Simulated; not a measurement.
# CH4FGaOS: results and run times by method

CH4FGaOS (SMILES C[S][Ga]([OH])[F]) has 9 atoms, and is taken here as neutral and with spin multiplicity 1. A run at the CCSD(T)/def2-TZVPP level (239 basis functions) finished in 47 s, on 4 threads of an Intel Xeon 6975P-C (Granite Rapids). Every run below took under a minute.

Neighbour distances include: Ga–S 2.16 Å, Ga–F 1.75 Å, Ga–O 1.78 Å, C–S 1.82 Å. Single points, run with an electronic-structure code. Each one ran with 4 threads of an Intel Xeon 6975P-C (Granite Rapids).

| Method | Basis | Energy (hartree) | Correlation energy (hartree) | HOMO–LUMO gap (eV) | Dipole (D) | Wall time | Notes |
| --- | --- | --- | --- | --- | --- | --- | --- |
| LDA | def2-TZVPP (239 functions) | −2532.90123 | – | 4.16 | – | 0.80 s |  |
| revPBE-D4 | def2-TZVPP (239 functions) | −2538.58180 | – | 4.40 | – | 1.1 s |  |
| B97M-V | def2-TZVPP (239 functions) | −2538.31729 | – | 4.84 | – | 3.5 s |  |
| r²SCAN-D4 | def2-TZVPP (239 functions) | −2538.71334 | – | 4.92 | 2.27 | 2.4 s | also forces |
| HSE06-D4 | def2-TZVPP (239 functions) | −2538.22040 | – | 5.72 | – | 2.3 s |  |
| LC-ωPBE | def2-TZVPP (239 functions) | −2538.36281 | – | 11.45 | – | 1.6 s |  |
| PBE0-D4 | def2-TZVPP (239 functions) | −2538.23818 | – | 6.49 | – | 1.8 s |  |
| B2PLYP | def2-TZVPP (239 functions) | −2538.22294 | – | – | – | 3.0 s | 17 frozen orbitals |
| MP2 | def2-QZVPP (450 functions) | −2536.94841 | −1.38405 | – | – | 13 s | 17 frozen orbitals |
| RPA@PBE | def2-TZVPP (239 functions) | −2537.07674 | −1.65699 | – | – | 3.3 s | 17 frozen orbitals |
| CCSD(T) | def2-TZVPP (239 functions) | −2536.62962 | −1.12730 | – | – | 47 s | 17 frozen orbitals |

With matching settings and hardware, B2PLYP/def2-TZVPP took about 2.6 times as long as revPBE-D4/def2-TZVPP, RPA@PBE/def2-TZVPP about 2.9 times and CCSD(T)/def2-TZVPP about 40 times. No ratio to revPBE-D4/def2-TZVPP is drawn for r²SCAN-D4/def2-TZVPP or MP2/def2-QZVPP, since the runs differ in settings.

The CCSD(T)/def2-TZVPP run was launched with `dft run in.yaml --threads 4 --pin off --events-out ev --progress --plain --max-ram 10444MiB`.

Times are wall-clock times, each measured once on a host shared with other jobs, which makes it rough. The program was a development build of December 2026, and later builds may differ in speed. Unless noted, its times include a search for a lower state from other starts. The results hold for the settings shown, and need not be converged.
